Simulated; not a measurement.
# Timings for CH6AlMgSi: HF and r²SCAN

CH6AlMgSi (SMILES C[Si]([MgH])[AlH2]) has 10 atoms, and is taken here as neutral and with spin multiplicity 2. A run at the r²SCAN-D4/def2-SVP level (98 basis functions) finished in 9.7 s, on 2 threads of an Intel Xeon at 2.5 GHz (Skylake/Cascade Lake).

Neighbour distances include: Al–Si 2.40 Å, Mg–Si 2.53 Å, Si–C 1.96 Å, Al–H 1.59 to 1.64 Å. Single points, run with an electronic-structure code. Settings: unrestricted. Each one ran with 2 threads of an Intel Xeon at 2.5 GHz (Skylake/Cascade Lake).

| Method | Basis | Energy (hartree) | Wall time | Notes |
| --- | --- | --- | --- | --- |
| r²SCAN-D4 | def2-SVP (98 functions) | −773.25191 | 9.7 s | no search from other starts |
| HF | STO-3G (38 functions) | −762.50375 | 1.7 s |  |

No ratio is drawn from the two times, since the runs differ in settings.

The r²SCAN-D4/def2-SVP run was launched with `dft run input.yaml --threads 2 --pin off --max-ram 4350MiB --events-out events.jsonl --progress --plain --runs-dir runs`.

Times are wall-clock times, each measured once on a host shared with other jobs, which makes it rough. The program was a development build of December 2026, and later builds may differ in speed. Unless noted, its times include a search for a lower state from other starts. The results hold for the settings shown, and need not be converged.
